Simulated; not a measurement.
# How long does CCSD(T) take for InGeH5OF?

InGeH5OF (SMILES [OH2+][In]([F])[GeH3]) has 9 atoms, and is taken here with a charge of +1 and with spin multiplicity 1. A run at the CCSD(T)/def2-SVP level (111 basis functions) took 20 s, on 2 threads of an AMD EPYC 7R43 (Zen 3). Every run below took under a minute.

Neighbour distances include: In–Ge 2.62 Å, In–F 1.93 Å, In–O 2.25 Å, Ge–H 1.53 Å. Single points, computed with an electronic-structure code. Settings: core potential. Each one ran with 2 threads of an AMD EPYC 7R43 (Zen 3).
- PBE0 (def2-TZVPD, 235 functions; also forces): 14 s; energy −2444.66257 hartree, HOMO–LUMO gap 7.06 eV
- MP2 (def2-TZVPP, 230 functions; 15 frozen orbitals): 8.4 s; energy −2442.73836 hartree, correlation energy −1.03324 hartree
- CCSD(T) (def2-SVP, 111 functions; 15 frozen orbitals): 20 s; energy −2441.94380 hartree, correlation energy −0.73473 hartree

No ratio to PBE0/def2-TZVPD is drawn for MP2/def2-TZVPP or CCSD(T)/def2-SVP, since the runs differ in settings.

Another geometry was used too. Neighbour distances include: In–Ge 2.73 Å, In–F 1.97 Å, In–O 2.36 Å, Ge–H 1.51 Å. Single point, computed with an electronic-structure code. Settings: def2-SVP (111 functions); no search from other starts; core potential. r²SCAN-D4 took 3.3 s on 2 threads of an AMD EPYC 7R43 (Zen 3). Result: energy −2444.58857 hartree, HOMO–LUMO gap 4.83 eV.

The CCSD(T)/def2-SVP run was launched with `dft run input.yaml --threads 2 --pin off --max-ram 4350MiB --events-out events.jsonl --progress --plain --runs-dir runs`.

Times are wall-clock times, each measured once on a shared host, where other jobs can slow it. The program was a development build of December 2026, and later builds may differ in speed. Unless noted, its times include a search for a lower state from other starts. The results hold for the settings shown, and need not be converged.
